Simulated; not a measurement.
# B2SiH5O at 6 levels of theory: results, times and hardware

B2SiH5O has 9 atoms, and is taken here with a charge of +1 and with spin multiplicity 1. A run at the CCSD(T)/def2-TZVPP level (205 basis functions) finished in 67 s, on 2 threads of an Arm Neoverse V1. Every run below took under five minutes.

Neighbour distances include: B–Si 1.89 Å, B–O 1.25 Å, B–B 1.61 Å, Si–H 1.48 Å. Single points, run with an electronic-structure code. Settings: def2-TZVPP (205 functions). Each run used 2 threads of an Arm Neoverse V1.

| Method | Energy (hartree) | Correlation energy (hartree) | HOMO–LUMO gap (eV) | Wall time | Notes |
| --- | --- | --- | --- | --- | --- |
| PBE-D4 | −416.88631 | – | – | 2.5 s |  |
| r²SCAN-D4 | −417.10041 | – | – | 5.0 s |  |
| B3LYP-D4 | −417.24266 | – | – | 3.2 s |  |
| PBE0-D4 | −416.92630 | – | 5.83 | 3.0 s |  |
| ωB97M-V | −417.12279 | – | – | 11 s |  |
| CCSD(T) | −416.47891 | −0.60234 | – | 67 s | 8 frozen orbitals |

At the same numerical settings on the same kind of machine, r²SCAN-D4 took about 2.0 times as long as PBE-D4, ωB97M-V about 4.3 times and CCSD(T) about 27 times.

The CCSD(T) run was launched with `dft run in.yaml --threads 2 --pin off --events-out ev --progress --plain --max-ram 4352MiB`.

Times are wall-clock times, each measured once on a host shared with other jobs, which makes it rough. The program was a development build of December 2026, and later builds may differ in speed. Unless noted, its times include a search for a lower state from other starts. Results belong to these settings; their convergence is not shown here.
